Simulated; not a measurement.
What HF and r²SCAN cost for C2H3FSi2

C2H3FSi2 has 8 atoms, and is taken here as neutral and with spin multiplicity 1. A run at the r²SCAN-D4/def2-SVP level (93 basis functions) finished in 2.8 s, on 1 thread of an Arm Neoverse V2.

Neighbour distances include: Si–Si 2.29 Å, Si–F 1.64 Å, Si–C 1.86 Å, C–C 1.20 Å. Single points, computed with an electronic-structure code. Each one ran with 1 thread of an Arm Neoverse V2.

Method     Basis                    Energy (hartree)  Wall time  Notes
r²SCAN-D4  def2-SVP (93 functions)  −756.28551        2.8 s      no search from other starts
HF         STO-3G (36 functions)    −745.66339        0.18 s

No cost ratio is given, since the runs differ in settings.

The r²SCAN-D4/def2-SVP run was launched with:
    dft run input.yaml --threads 1 --pin off --max-ram 2610MiB --events-out events.jsonl --progress --plain --runs-dir runs

Each time is the wall time of a single run on a host shared with other jobs, which makes it rough. The times of the program are those of a development build of December 2026. Unless noted, its times include a search for a lower state from other starts. Results belong to these settings; their convergence is not shown here.
